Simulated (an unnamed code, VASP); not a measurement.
# The cost of calculations on AuSi31

The system is a supercell of composition AuSi31 with a charge of −1 per cell.

Cell: 32 atoms, edges of 9.474 Å, angles of 109.5°, 20.46 Å³ per atom. Single points with forces, run with the unnamed code. Settings: a 1×1×1 shifted k mesh; no spin polarisation. Hardware for each run: one NVIDIA H100 GPU and 2 threads of an AMD EPYC 7R13 (Zen 3).

| Method | Basis | Gap (eV) | Largest force (eV/Å) | Wall time |
| --- | --- | --- | --- | --- |
| LDA | PAW (an earlier set), 420 eV | 0.32 | 0.192 | 19 s |
| PBE | PAW (an earlier set), 550 eV | 0.35 | 0.010 | 16 s |
| r²SCAN | PAW (an earlier set), 500 eV | 0.42 | 0.073 | 20 s |

No ratio to PBE is drawn for r²SCAN, since the runs differ in settings.

Cell: 32 atoms, edges of 9.474 Å, angles of 109.5°, 20.46 Å³ per atom. Its atoms' positions may differ from those above. Single point with forces and stress, computed with VASP 6.6.1. Settings: plane waves to 400 eV with PAW (Au, Si); a 1×1×1 shifted k mesh; no spin polarisation; PBE0 (PRECFOCK = Fast). Result: largest force 0.045 eV/Å.

Another structure of this composition, at the start: 32 atoms, edges of 9.429 Å, angles of 109.5°, 20.16 Å³ per atom. Relaxation of the atoms, computed with the unnamed code. Further output: fields on a grid. Settings: plane waves to 500 eV with PAW; a 2×2×2 shifted k mesh; no spin polarisation. r²SCAN took 72 s on 8 threads of an Arm Neoverse V1. Result: no gap.

Each step of the PBE0 run was launched with `mpirun -np 1 vasp_std > vasp.out`.

Each time is the wall time of a single run on a shared host, where other jobs can slow it. Other jobs may have used the GPU too. The times of the unnamed code are those of a development build of December 2026. Gaps lie between the cell's highest filled and lowest empty level on the k mesh. The 1×1×1 mesh is coarse, and a denser one would cost more. The results hold for the settings shown, and need not be converged.
